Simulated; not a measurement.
What PBE and MP2 cost for NO2F

NO2F has 4 atoms, and is taken here as neutral and with spin multiplicity 1. A run at the MP2/def2-SVP level (56 basis functions) finished in 11 s, on 1 thread of an Intel Xeon at 2.5 GHz (Skylake/Cascade Lake).

Neighbour distances: N–O 1.25 Å. No bond of normal length joins NO2 and F, which come within 2.92 Å. Single points, computed with an electronic-structure code. Settings: def2-SVP (56 functions). Each one ran with 1 thread of an Intel Xeon at 2.5 GHz (Skylake/Cascade Lake).

Method            Energy (hartree)  Correlation energy (hartree)  Wall time  Notes
PBE               −304.23986        –                             3.6 s
PBEsol-D4         −303.25795        –                             3.3 s
B97M-V            −304.39130        –                             6.6 s
HF                −302.86246        –                             4.2 s
HSE06-D3(BJ)-ATM  −304.14776        –                             3.9 s
PBE0              −304.15732        –                             2.4 s
ωB97M-V           −304.35871        –                             9.3 s
B2PLYP            −304.28101        –                             5.1 s      4 frozen orbitals
MP2               −303.82711        −0.96465                      11 s       4 frozen orbitals

No ratio to PBE is drawn for the higher levels, because of searches for a lower state.

The MP2 run was launched with:
    dft run in.yaml --threads 1 --pin off --max-ram 2610MiB --events-out events.jsonl --progress --plain --runs-dir runs

Each time is the wall time of a single run on a host shared with other jobs, which makes it rough. The times of the program are those of a development build of December 2026. Unless noted, its times include a search for a lower state from other starts. Results belong to these settings; their convergence is not shown here.
